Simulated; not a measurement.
# Al2Se3: results and run times by method

Al2Se3 has 5 atoms, and is taken here as neutral and with spin multiplicity 1. A run at the CCSD(T)/def2-SVP level (132 basis functions) took 31 s, on 4 threads of an Arm Neoverse V2, building on an earlier run. Every run below took under a minute.

Neighbour distances: Al–Se 2.21 to 2.43 Å, Al–Al 2.76 Å. Single points, run with an electronic-structure code. Settings: no search from other starts. Each one ran with 4 threads of an Arm Neoverse V2.

| Method | Basis | Energy (hartree) | Correlation energy (hartree) | HOMO–LUMO gap (eV) | Dipole (D) | Wall time | Notes |
| --- | --- | --- | --- | --- | --- | --- | --- |
| LDA | def2-TZVP (218 functions) | −7677.38207 | – | 0.55 | – | 1.6 s | started from an earlier run |
| PBE-D4 | def2-TZVP (218 functions) | −7688.37643 | – | 0.55 | – | 2.6 s | started from an earlier run |
| r²SCAN-D4 | def2-TZVP (218 functions) | −7689.62819 | – | 0.61 | 5.64 | 7.5 s | started from an earlier run; also forces |
| HF | 6-31G (107 functions) | −7682.31974 | – | 4.95 | – | 1.2 s |  |
| B3LYP-D4 | 6-31G (107 functions) | −7688.64782 | – | 1.25 | – | 2.0 s |  |
| PBE0-D4 | def2-TZVP (218 functions) | −7688.63405 | – | 1.52 | – | 8.0 s | started from an earlier run |
| r²SCANh-D4 | def2-TZVP (218 functions) | −7689.61074 | – | 0.99 | – | 9.5 s | started from an earlier run |
| MP2 | def2-TZVP (218 functions) | −7684.45995 | −0.93631 | – | – | 16 s | 37 frozen orbitals; started from an earlier run |
| RPA@PBE | def2-TZVP (218 functions) | −7684.86210 | −1.42872 | – | – | 16 s | 37 frozen orbitals; started from an earlier run |
| CCSD(T) | def2-SVP (132 functions) | −7683.31771 | −0.85837 | – | – | 31 s | 37 frozen orbitals; started from an earlier run |

At the same numerical settings on the same kind of machine, B3LYP-D4/6-31G took about 1.6 times as long as HF/6-31G. No ratio to HF/6-31G is drawn for the other higher levels, since the runs differ in settings. The T1 diagnostic reaches 0.046, so coupled cluster is less dependable here than usual.

The CCSD(T)/def2-SVP run was launched with `dft run in.yaml --threads 4 --pin off --events-out ev --progress --plain --max-ram 4787MiB`.

Each time is the wall time of a single run on a host shared with other jobs, which makes it rough. The times of the program are those of a development build of December 2026. Results belong to these settings; their convergence is not shown here.
